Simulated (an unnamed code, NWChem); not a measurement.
# CH6InP at 14 levels of theory: results, times and hardware

CH6InP (SMILES [CH3][InH][PH2]) has 9 atoms, and is taken here as neutral and with spin multiplicity 1. A run at the CCSD(T)/def2-TZVPP level (207 basis functions) needed 98 s in the unnamed code, on 2 threads of an Arm Neoverse V2.

Neighbour distances include: In–P 2.50 Å, In–C 2.15 Å, In–H 1.73 Å, P–H 1.42 Å. Single points, run with the unnamed code. Settings: core potential. Hardware for each run: 2 threads of an Arm Neoverse V2.

| Method | Basis | Energy (hartree) | Correlation energy (hartree) | HOMO–LUMO gap (eV) | Dipole (D) | Wall time | Notes |
| --- | --- | --- | --- | --- | --- | --- | --- |
| BLYP-D4 | def2-TZVPP (207 functions) | −573.15146 | – | 3.49 | – | 2.7 s |  |
| revPBE-D4 | def2-TZVPP (207 functions) | −573.20922 | – | 3.68 | – | 2.3 s |  |
| B97M-V | def2-TZVPP (207 functions) | −573.13620 | – | 3.88 | – | 12 s |  |
| r²SCAN-D4 | def2-TZVPP (207 functions) | −573.23667 | – | 4.08 | 1.33 | 6.0 s | also forces |
| HSE06-D4 | def2-TZVPP (207 functions) | −573.02912 | – | 4.59 | – | 3.3 s |  |
| LC-ωPBE | def2-TZVPP (207 functions) | −573.12294 | – | 9.71 | – | 2.9 s |  |
| PBE0-D4 | def2-TZVPP (207 functions) | −573.04086 | – | 5.34 | – | 3.5 s |  |
| PBE-QIDH | def2-TZVPP (207 functions) | −572.73903 | – | – | – | 6.0 s | 10 frozen orbitals |
| MP2 | def2-QZVPP (389 functions) | −572.18458 | −0.84734 | – | – | 18 s | 10 frozen orbitals |
| RPA@PBE | def2-TZVPP (207 functions) | −572.31873 | −1.04078 | – | – | 5.5 s | 10 frozen orbitals |
| CCSD(T) | def2-TZVPP (207 functions) | −572.01978 | −0.69578 | – | – | 98 s | 10 frozen orbitals |

With matching settings and hardware, PBE-QIDH/def2-TZVPP took about 2.2 times as long as BLYP-D4/def2-TZVPP, RPA@PBE/def2-TZVPP about 2.0 times and CCSD(T)/def2-TZVPP about 36 times. No ratio to BLYP-D4/def2-TZVPP is drawn for r²SCAN-D4/def2-TZVPP or MP2/def2-QZVPP, since the runs differ in settings.

Another geometry was used too. Neighbour distances include: In–P 2.54 Å, In–C 2.24 Å, In–H 1.78 Å, P–H 1.40 Å. Single points with forces, computed with NWChem 7.3.0. Settings: def2-SVP (88 functions); core potential. Hardware for each run: 1 thread of an AMD EPYC 9R45 (Zen 5).

| Method | Energy (hartree) | HOMO–LUMO gap (eV) | Dipole (D) |
| --- | --- | --- | --- |
| r²SCAN | −573.05614 | 4.22 | 1.08 |
| HF | −571.15027 | – | – |
| PBE0 | −572.85847 | 5.47 | 1.04 |

The CCSD(T)/def2-TZVPP run was launched with `dft run in.yaml --threads 2 --pin off --events-out ev --progress --plain --max-ram 4352MiB`.

Each time is the wall time of a single run on a host shared with other jobs, which makes it rough. The times of the unnamed code are those of a development build of December 2026. Unless noted, its times include a search for a lower state from other starts. The results hold for the settings shown, and need not be converged.
